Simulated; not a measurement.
How long does CCSD(T) take for CH3OSSi?

CH3OSSi (SMILES C=[Si+]OS) has 7 atoms, and is taken here with a charge of +1 and with spin multiplicity 1. A run at the CCSD(T)/def2-TZVPP level (188 basis functions) needed 61 s, on 2 threads of an Arm Neoverse V1. Every run below took under five minutes.

Neighbour distances include: S–O 1.69 Å, Si–O 1.56 Å, Si–C 1.74 Å, S–H 1.35 Å. Single points, run with an electronic-structure code. Settings: def2-TZVPP (188 functions). Each run used 2 threads of an Arm Neoverse V1.

Method     Energy (hartree)  Correlation energy (hartree)  HOMO–LUMO gap (eV)  Wall time  Notes
PBE-D4     −802.06277        –                             –                   2.8 s
r²SCAN-D4  −802.38552        –                             –                   5.5 s
B3LYP-D4   −802.55083        –                             –                   2.9 s
PBE0-D4    −802.11129        –                             2.95                3.1 s
ωB97M-V    −802.42166        –                             –                   9.5 s
CCSD(T)    −801.37084        −0.73033                      –                   61 s       12 frozen orbitals

With matching settings and hardware, r²SCAN-D4 took about 2.0 times as long as PBE-D4, ωB97M-V about 3.4 times and CCSD(T) about 22 times.

The CCSD(T) run was launched with:
    dft run in.yaml --threads 2 --pin off --events-out ev --progress --plain --max-ram 4352MiB

Times are wall-clock times, each measured once on a host shared with other jobs, which makes it rough. The program was a development build of December 2026, and later builds may differ in speed. Unless noted, its times include a search for a lower state from other starts. The results hold for the settings shown, and need not be converged.
